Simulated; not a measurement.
# What PBE and CCSDT(Q) cost for GaSiO

GaSiO has 3 atoms, and is taken here with a charge of +1 and with spin multiplicity 3, which need not be its ground state. A run at the CCSDT(Q)/cc-pVTZ level (107 basis functions) needed 46 s, on one NVIDIA H100 GPU and 2 threads of an AMD EPYC 7R13 (Zen 3). Every run below took under a minute.

Neighbour distances: Ga–Si 2.42 Å, Ga–O 1.66 Å. Single points, computed with an electronic-structure code. Settings: cc-pVTZ (107 functions).

| Method | Energy (hartree) | Correlation energy (hartree) | Wall time | Hardware | Notes |
| --- | --- | --- | --- | --- | --- |
| PBE | −2288.69867 | – | 5.5 s | 1 × NVIDIA H100 + 2 threads, AMD EPYC 7R13 (Zen 3) | unrestricted |
| r²SCAN | −2289.13485 | – | 5.5 s | 1 × NVIDIA H100 + 2 threads, AMD EPYC 7R13 (Zen 3) | unrestricted |
| HF | −2286.76561 | – | 26 s | 1 thread, AMD EPYC 7R13 (Zen 3) | unrestricted |
| HSE06 | −2288.74852 | – | 2.9 s | 1 × NVIDIA H100 + 2 threads, AMD EPYC 7R13 (Zen 3) | unrestricted |
| PBE0 | −2288.75805 | – | 2.7 s | 1 × NVIDIA H100 + 2 threads, AMD EPYC 7R13 (Zen 3) | unrestricted |
| ωB97M-V | −2289.07512 | – | 5.5 s | 1 × NVIDIA H100 + 2 threads, AMD EPYC 7R13 (Zen 3) | unrestricted |
| B2PLYP | −2288.63483 | – | 2.8 s | 1 × NVIDIA H100 + 2 threads, AMD EPYC 7R13 (Zen 3) | 20 frozen orbitals; unrestricted |
| RPA@PBE | −2287.26491 | −0.60126 | 4.9 s | 1 × NVIDIA H100 + 2 threads, AMD EPYC 7R13 (Zen 3) | 20 frozen orbitals; unrestricted |
| CCSD(T) | −2287.10380 | −0.34704 | 16 s | 1 × NVIDIA H100 + 2 threads, AMD EPYC 7R13 (Zen 3) | 20 frozen orbitals; restricted open-shell |
| CCSDT(Q) | −2287.10608 | −0.34932 | 46 s | 1 × NVIDIA H100 + 2 threads, AMD EPYC 7R13 (Zen 3) | 20 frozen orbitals; restricted open-shell |

No ratio to PBE is drawn for the higher levels, because of different settings or searches for a lower state. CCSDT(Q) lies 2.28 millihartree below CCSD(T).

The CCSDT(Q) run was launched with `dft run in.yaml --threads 2 --pin off --events-out ev --progress --plain --max-ram 16896MiB --backend cuda --devices 0, --max-vram 18GiB`.

Each time is the wall time of a single run on a host shared with other jobs, which makes it rough. Other jobs may have used the GPU too. The program was a development build of December 2026, and later builds may differ in speed. Unless noted, its times include a search for a lower state from other starts. The results hold for the settings shown, and need not be converged.
